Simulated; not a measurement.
Li2AuHg at 2 levels of theory: results, times and hardware

The system is a crystal of composition Li2AuHg. A relaxation of cell and atoms at the r²SCAN level (4 atoms, 12×12×12 k mesh) finished in 1.9 min, on 1 thread of an Arm Neoverse N1. Every run below took under five minutes.

Starting cell: 4 atoms, space group Fm-3m, edges of 4.488 Å, angles of 60°, 15.98 Å³ per atom. Relaxations of cell and atoms, run with an electronic-structure code. Settings: a 12×12×12 k mesh; no spin polarisation.

Method  Basis        Relaxed volume (Å³/atom)  Gap (eV)  Wall time  Hardware
PBE     PAW, 420 eV  16.76                     none      27 s       1 thread, Arm Neoverse V1
r²SCAN  PAW, 500 eV  16.17                     none      1.9 min    1 thread, Arm Neoverse N1

No cost ratio is given, since the runs differ in hardware and settings.

The r²SCAN run was launched with:
    dft run input.yaml --threads 1 --pin off --max-ram 2560MiB --backend cpu --events-out ev --progress --plain --runs-dir out

Each time is the wall time of a single run on a host shared with other jobs, which makes it rough. The times of the program are those of a development build of December 2026. Results belong to these settings; their convergence is not shown here.
